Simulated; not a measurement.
# SiTeO2: results and run times by method

SiTeO2 (SMILES o1[si-]2o[te+]12) has 4 atoms, and is taken here as neutral and with spin multiplicity 1. A run at the CCSD(T)/def2-TZVPP level (154 basis functions) needed 95 s, on 1 thread of an Arm Neoverse V2.

Neighbour distances: Si–Te 2.80 Å, Te–O 2.02 Å, Si–O 1.70 Å. Single points, computed with an electronic-structure code. Settings: core potential. Each run used 1 thread of an Arm Neoverse V2.

| Method | Basis | Energy (hartree) | Correlation energy (hartree) | HOMO–LUMO gap (eV) | Dipole (D) | Wall time | Notes |
| --- | --- | --- | --- | --- | --- | --- | --- |
| PBE0 | def2-TZVPD (182 functions) | −707.79612 | – | 3.02 | 1.94 | 8.7 s | also forces |
| CCSD(T) | def2-TZVPP (154 functions) | −706.79038 | −1.04024 | – | – | 95 s | 11 frozen orbitals |

No cost ratio is given, since the runs differ in settings.

Another geometry was used too. Neighbour distances: Si–Te 2.76 Å, Te–O 2.00 Å, Si–O 1.68 Å. Single point, run with an electronic-structure code. Settings: def2-SVP (72 functions); no search from other starts; core potential. r²SCAN-D4 took 1.9 s on 1 thread of an Arm Neoverse V2. Result: energy −707.75211 hartree.

The CCSD(T)/def2-TZVPP run was launched with `dft run input.yaml --threads 1 --pin off --max-ram 2610MiB --events-out events.jsonl --progress --plain --runs-dir runs`.

Times are wall-clock times, each measured once on a shared host, where other jobs can slow it. The times of the program are those of a development build of December 2026. Unless noted, its times include a search for a lower state from other starts. Results belong to these settings; their convergence is not shown here.
